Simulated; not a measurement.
# How long does HSE06 take for LiGaTe2?

The system is a crystal of composition LiGaTe2. A run at the HSE06 level (4 atoms, 4×4×4 k mesh) finished in 76 s, on 2 threads of an Arm Neoverse N1. Every run below took under five minutes.

Cell: 4 atoms, space group P4/mmm, edges of 4.072, 4.072 and 5.815 Å, angles of 90°, 24.11 Å³ per atom. Single points with forces and stress, computed with an electronic-structure code. Settings: no spin polarisation. Each one ran with 2 threads of an Arm Neoverse N1.
- PBE (plane waves to 420 eV with PAW; 6×6×4 mesh; also bands on a path and fields on a grid): 11 s; no gap, pressure 0.7 GPa
- r²SCAN (plane waves to 500 eV with PAW; 6×6×4 mesh; also bands on a path): 15 s; no gap, pressure 0.0 GPa
- HSE06 (plane waves to 420 eV with PAW; 4×4×4 mesh): 76 s; no gap, pressure −0.5 GPa

No ratio to PBE is drawn for r²SCAN or HSE06, since the runs differ in settings.

Starting cell: 4 atoms, space group P4/mmm, edges of 4.101, 4.101 and 5.830 Å, angles of 90°, 24.52 Å³ per atom. Relaxation of cell and atoms, computed with an electronic-structure code. Settings: plane waves to 500 eV with PAW; a 6×6×4 k mesh; no spin polarisation. r²SCAN took 48 s on 2 threads of an Arm Neoverse N1. Result: relaxed volume 24.11 Å³/atom, no gap.

The HSE06 run was launched with `dft run input.yaml --threads 2 --pin off --max-ram 2211MiB --backend cpu --events-out ev --progress --plain --runs-dir out`.

Each time is the wall time of a single run on a host shared with other jobs, which makes it rough. The program was a development build of December 2026, and later builds may differ in speed. The results hold for the settings shown, and need not be converged.
